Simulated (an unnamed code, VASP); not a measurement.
# The cost of calculations on SbAsSe4

The system is a crystal of composition SbAsSe4. A relaxation of cell and atoms at the r²SCAN+rVV10 level (6 atoms, 6×6×6 k mesh) took 1.7 h in VASP, with 1 MPI rank on an Intel Xeon 6975P-C (Granite Rapids).

Starting cell: 6 atoms, space group I4, edges of 5.696 Å, angles of 110.7°, 110.7° and 107.1°, 23.69 Å³ per atom. Relaxation of cell and atoms, run with VASP 6.6.1. Settings: plane waves to 600 eV with PAW (As, Sb, Se); a 6×6×6 k mesh; no spin polarisation. r²SCAN+rVV10 took 1.7 h with 1 MPI rank on an Intel Xeon 6975P-C (Granite Rapids). Result: relaxed volume 25.42 Å³/atom, no gap.

The time of r²SCAN+rVV10 includes a first step with PBE, which took 53 s.

Starting cell: 6 atoms, space group P1, edges of 5.620, 5.619 and 5.696 Å, angles of 111.1°, 110.7° and 106.4°, 23.09 Å³ per atom. Relaxation of cell and atoms, computed with the unnamed code. Settings: plane waves to 420 eV with PAW; a 4×4×4 k mesh; no spin polarisation; PBEsol. Result: relaxed volume 26.54 Å³/atom, gap 0.71 eV.

Each step of the r²SCAN+rVV10 run was launched with `mpirun -np 1 vasp_std > vasp.out`.

Times are wall-clock times, each measured once on a shared host, where other jobs can slow it. The unnamed code was a development build of December 2026. Gaps are read on the k mesh, which can miss the band edges. The results hold for the settings shown, and need not be converged.
